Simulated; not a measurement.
# AlSiH7O2 at 2 levels of theory: results, times and hardware

AlSiH7O2 has 11 atoms, and is taken here as neutral and with spin multiplicity 1. A geometry optimisation at the PBE0-D4/def2-SVP level (99 basis functions) finished in 22 s, on 2 threads of an Intel Xeon 6975P-C (Granite Rapids). Every run below took under a minute.

Neighbour distances at the start include: Si–O 1.65 Å, Al–O 1.76 Å, Si–H 1.49 to 1.50 Å, Al–H 1.58 Å. No bond of normal length joins AlSiH5O and H2O, which come within 2.21 Å. Geometry optimisation, computed with an electronic-structure code. Settings: def2-SVP (99 functions). PBE0-D4 took 22 s on 2 threads of an Intel Xeon 6975P-C (Granite Rapids). Result: energy −685.99063 hartree, dipole 3.89 D.

Neighbour distances at the start include: Si–O 1.65 Å, Al–O 1.71 Å, Si–H 1.49 to 1.50 Å, Al–H 1.57 to 1.58 Å. No bond of normal length joins AlSiH5O and H2O, which come within 1.87 Å. Geometry optimisation, run with an electronic-structure code. Settings: def2-SVP (99 functions). r²SCAN took 30 s on 4 threads of an Arm Neoverse V1. Result: energy −686.26006 hartree, dipole 4.08 D.

The PBE0-D4 run was launched with `dft run input.yaml --threads 2 --pin off --max-ram 3072MiB --backend cpu --events-out ev --progress --plain --runs-dir out`.

Times are wall-clock times, each measured once on a shared host, where other jobs can slow it. The times of the program are those of a development build of December 2026. Unless noted, its times include a search for a lower state from other starts. Results belong to these settings; their convergence is not shown here.
